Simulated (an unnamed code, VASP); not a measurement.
# The cost of calculations on Al31SbN32

The system is a supercell of composition Al31SbN32 with a charge of +1 per cell. A run at the HSE06 level (64 atoms, 1×1×1 shifted k mesh) needed 15 s in the unnamed code, on one NVIDIA GB200 GPU and 8 threads of an Arm Neoverse V2.

Cell: 64 atoms, edges of 8.755 Å, angles of 90°, 10.49 Å³ per atom. Single points with forces, populations and analysis of states, computed with the unnamed code. Settings: a 1×1×1 shifted k mesh; spin-polarised; symmetry off.

| Method | Basis | Gap (eV) | Largest force (eV/Å) | Net moment (μB) | Wall time | Hardware |
| --- | --- | --- | --- | --- | --- | --- |
| LDA | PAW, 420 eV | 0.43 | 0.148 | 1.00 | 24 s | 1 × NVIDIA H100 + 2 threads, AMD EPYC 7R13 (Zen 3) |
| PBE | PAW, 420 eV | 0.63 | 0.108 | 1.00 | 21 s | 1 × NVIDIA H100 + 2 threads, AMD EPYC 7R13 (Zen 3) |
| r²SCAN | PAW, 500 eV | 1.15 | 0.133 | 1.00 | 25 s | 1 × NVIDIA H100 + 2 threads, AMD EPYC 7R13 (Zen 3) |
| HSE06 | PAW, 420 eV | 1.71 | 0.275 | 1.00 | 15 s | 1 × NVIDIA GB200 + 8 threads, Arm Neoverse V2 |
| PBE0 | PAW, 420 eV | 2.45 | 0.287 | 1.00 | 60 s | 1 × NVIDIA H100 + 2 threads, AMD EPYC 7R13 (Zen 3) |

No ratio to PBE is drawn for r²SCAN, HSE06 or PBE0, because of different hardware or settings or searches for a lower state. From PBE to HSE06 the gap goes from 0.63 to 1.71 eV.

The cell is the same as above. Single points with forces, stress and populations, run with VASP 6.6.1. Settings: spin-polarised.

| Method | Basis | k mesh | Largest force (eV/Å) | Net moment (μB) | Hardware | Notes |
| --- | --- | --- | --- | --- | --- | --- |
| PBEsol | PAW (Al, N, Sb), 520 eV | 1×1×1 | 0.471 | 0.98 | 1 MPI rank, Intel Xeon |  |
| r²SCAN | PAW (Al, N, Sb), 580 eV | 1×1×1 shifted | 0.172 | 1.00 | 4 MPI ranks, AMD EPYC 9R45 (Zen 5) | symmetry off |
| HSE06 | PAW (Al, N, Sb), 520 eV | 1×1×1 | 0.647 | 1.00 | 4 MPI ranks, Intel Xeon Platinum 8375C (Ice Lake) | PRECFOCK = Fast |

The HSE06 (unnamed code) run was launched with `dft run in.yaml --threads 8 --pin off --max-ram 118750MiB --runs-dir r --events-out ev --progress --plain --backend cuda --devices 0, --max-vram 170GiB`.

Each time is the wall time of a single run on a host shared with other jobs, which makes it rough. Other jobs may have used the GPU too. The times of the unnamed code are those of a development build of December 2026. With spin, its times can include a search for a lower state. Gaps lie between the cell's highest filled and lowest empty level on the k mesh. The 1×1×1 mesh is coarse, and a denser one would cost more. Results belong to these settings; their convergence is not shown here.
